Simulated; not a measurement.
Timings for AlGeNH4ClF: PBE and PBE0

AlGeNH4ClF (SMILES [NH2][Al]([Cl])[GeH2][F]) has 9 atoms, and is taken here as neutral and with spin multiplicity 1. A geometry optimisation at the PBE0-D4/def2-SVP level (116 basis functions) finished in 43 s, on 2 threads of an Arm Neoverse V1. Every run below took under a minute.

Neighbour distances at the start include: Al–Ge 2.36 Å, Ge–F 1.79 Å, Al–Cl 2.18 Å, Al–N 1.89 Å. Geometry optimisations, run with an electronic-structure code. Settings: def2-SVP (116 functions). Each one ran with 2 threads of an Arm Neoverse V1.

Method   Energy (hartree)  Dipole (D)  Wall time
PBE-D4   −2935.37678       0.95        47 s
PBE0-D4  −2935.49933       1.10        43 s

No ratio is drawn from the two times, since the runs differ in settings.

The PBE0-D4 run was launched with:
    dft run input.yaml --threads 2 --pin off --max-ram 3072MiB --backend cpu --events-out ev --progress --plain --runs-dir out

Each time is the wall time of a single run on a shared host, where other jobs can slow it. The program was a development build of December 2026, and later builds may differ in speed. Unless noted, its times include a search for a lower state from other starts. Results belong to these settings; their convergence is not shown here.
